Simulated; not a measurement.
# The cost of calculations on Ga3H5

Ga3H5 has 8 atoms, and is taken here with a charge of +1 and with spin multiplicity 2. A run at the RPA@PBE0/def2-mTZVPP level (133 basis functions) needed 3.7 s, on 4 threads of an Arm Neoverse V2.

Neighbour distances: Ga–Ga 2.33 to 2.55 Å, Ga–H 1.55 to 1.83 Å. Single points, computed with an electronic-structure code. Settings: unrestricted; no search from other starts. Hardware for each run: 4 threads of an Arm Neoverse V2.
- PBE-D4 (def2-TZVP, 174 functions; started from an earlier run): 3.5 s; energy −5776.37137 hartree
- r²SCAN-D4 (def2-TZVP, 174 functions; started from an earlier run): 8.5 s; energy −5777.21917 hartree
- PBE0-D4 (def2-TZVP, 174 functions; started from an earlier run): 6.0 s; energy −5776.49123 hartree
- RPA@PBE0 (def2-mTZVPP, 133 functions; 27 frozen orbitals): 3.7 s; energy −5773.13333 hartree, correlation energy −0.84018 hartree

No ratio to PBE-D4/def2-TZVP is drawn for r²SCAN-D4/def2-TZVP, PBE0-D4/def2-TZVP or RPA@PBE0/def2-mTZVPP, because of different settings or a start from an earlier run.

The RPA@PBE0/def2-mTZVPP run was launched with `dft run in.yaml --threads 4 --pin off --events-out ev --progress --plain --max-ram 3916MiB`.

Each time is the wall time of a single run on a shared host, where other jobs can slow it. The times of the program are those of a development build of December 2026. Results belong to these settings; their convergence is not shown here.
